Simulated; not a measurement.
# Timings for C12H24Br3FeO3: PBE, B3LYP and more

C12H24Br3FeO3 has 43 atoms, and is taken here with a charge of −1 and with spin multiplicity 1. A run at the B3LYP-D4/def2-TZVP level (798 basis functions) finished in 7.0 s, on one NVIDIA H100 GPU and 2 threads of an AMD EPYC 7R13 (Zen 3), building on an earlier run. Every run below took under a minute.

Neighbour distances include: Fe–Br 2.37 to 2.44 Å, Fe–O 2.02 to 2.09 Å, C–O 1.45 to 1.46 Å, C–C 1.52 to 1.53 Å. Single points, computed with an electronic-structure code. Settings: def2-TZVP (798 functions); no search from other starts; density fitting; started from an earlier run. Each run used one NVIDIA H100 GPU and 2 threads of an AMD EPYC 7R13 (Zen 3).
- PBE-D4: 7.0 s; energy −9681.79962 hartree, HOMO–LUMO gap 0.88 eV
- r²SCAN-D4: 7.0 s; energy −9683.59836 hartree, HOMO–LUMO gap 1.89 eV
- B3LYP-D4: 7.0 s; energy −9684.24725 hartree, HOMO–LUMO gap 4.07 eV
- BHLYP-D4: 7.0 s; energy −9683.60827 hartree, HOMO–LUMO gap 6.69 eV
- r²SCAN0-D4: 13 s; energy −9683.47782 hartree, HOMO–LUMO gap 5.49 eV

No ratio to PBE-D4 is drawn for the higher levels, because of a start from an earlier run. The highest filled level lies above zero in at least one run, where the extra charge is then held only by the finite basis.

The B3LYP-D4 run was launched with `dft run in.yaml --threads 2 --pin off --events-out ev --progress --plain --max-ram 22528MiB --backend cuda --devices 0, --max-vram 18GiB`.

Each time is the wall time of a single run on a host shared with other jobs, which makes it rough. Other jobs may have used the GPU too. The times of the program are those of a development build of December 2026. Results belong to these settings; their convergence is not shown here.
